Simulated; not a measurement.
# Au4F3: results and run times by method

Au4F3 has 7 atoms, and is taken here as neutral and with spin multiplicity 2. A run at the RPA@PBE/def2-TZVP level (253 basis functions) needed 17 s, on 4 threads of an Intel Xeon 6975P-C (Granite Rapids), building on an earlier run.

Neighbour distances: Au–Au 2.59 to 3.30 Å, Au–F 2.01 to 2.39 Å. Single points, run with an electronic-structure code. Settings: def2-TZVP (253 functions); unrestricted; no search from other starts; core potential; started from an earlier run. Each run used 4 threads of an Intel Xeon 6975P-C (Granite Rapids).

| Method | Energy (hartree) | Correlation energy (hartree) | Dipole (D) | Wall time | Notes |
| --- | --- | --- | --- | --- | --- |
| PBE-D4 | −842.57039 | – | 0.71 | 4.4 s | also forces |
| r²SCAN-D4 | −842.79087 | – | – | 8.0 s |  |
| HF | −837.63263 | – | – | 6.5 s |  |
| PBE0-D4 | −842.35172 | – | – | 11 s |  |
| r²SCAN0-D4 | −842.47976 | – | – | 16 s |  |
| B2PLYP | −841.71007 | – | – | 14 s | 3 frozen orbitals |
| MP2 | −840.10360 | −2.47097 | – | 11 s | 3 frozen orbitals |
| RPA@PBE | −840.79565 | −3.35725 | – | 17 s | 3 frozen orbitals |

No ratio to PBE-D4 is drawn for the higher levels, since the runs differ in settings.

The RPA@PBE run was launched with `dft run in.yaml --threads 4 --pin off --events-out ev --progress --plain --max-ram 4787MiB`.

Each time is the wall time of a single run on a shared host, where other jobs can slow it. The times of the program are those of a development build of December 2026. Results belong to these settings; their convergence is not shown here.
